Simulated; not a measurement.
# How long does CCSD(T) take for C4H6Li?

C4H6Li has 11 atoms, and is taken here with a charge of +1 and with spin multiplicity 1. A run at the CCSD(T)/def2-TZVPPD level (272 basis functions) needed 32 s, on 4 threads of an Intel Xeon 6975P-C (Granite Rapids). Every run below took under a minute.

Neighbour distances: C–C 1.34 to 1.46 Å, Li–C 2.01 to 2.51 Å, C–H 1.08 to 1.09 Å. Single points, run with an electronic-structure code. Settings: def2-TZVPPD (272 functions). Hardware for each run: 4 threads of an Intel Xeon 6975P-C (Granite Rapids).

| Method | Energy (hartree) | Correlation energy (hartree) | HOMO–LUMO gap (eV) | Wall time | Notes |
| --- | --- | --- | --- | --- | --- |
| PBE-D4 | −163.13644 | – | – | 1.1 s |  |
| r²SCAN-D4 | −163.27081 | – | – | 1.9 s |  |
| B3LYP-D4 | −163.39726 | – | – | 1.6 s |  |
| PBE0-D4 | −163.16158 | – | 6.13 | 1.4 s |  |
| ωB97M-V | −163.28353 | – | – | 4.1 s |  |
| CCSD(T) | −163.01024 | −0.75234 | – | 32 s | 4 frozen orbitals |

With matching settings and hardware, r²SCAN-D4 took about 1.6 times as long as PBE-D4, ωB97M-V about 3.6 times and CCSD(T) about 28 times.

The CCSD(T) run was launched with `dft run in.yaml --threads 4 --pin off --events-out ev --progress --plain --max-ram 9574MiB`.

Each time is the wall time of a single run on a shared host, where other jobs can slow it. The times of the program are those of a development build of December 2026. Unless noted, its times include a search for a lower state from other starts. Results belong to these settings; their convergence is not shown here.
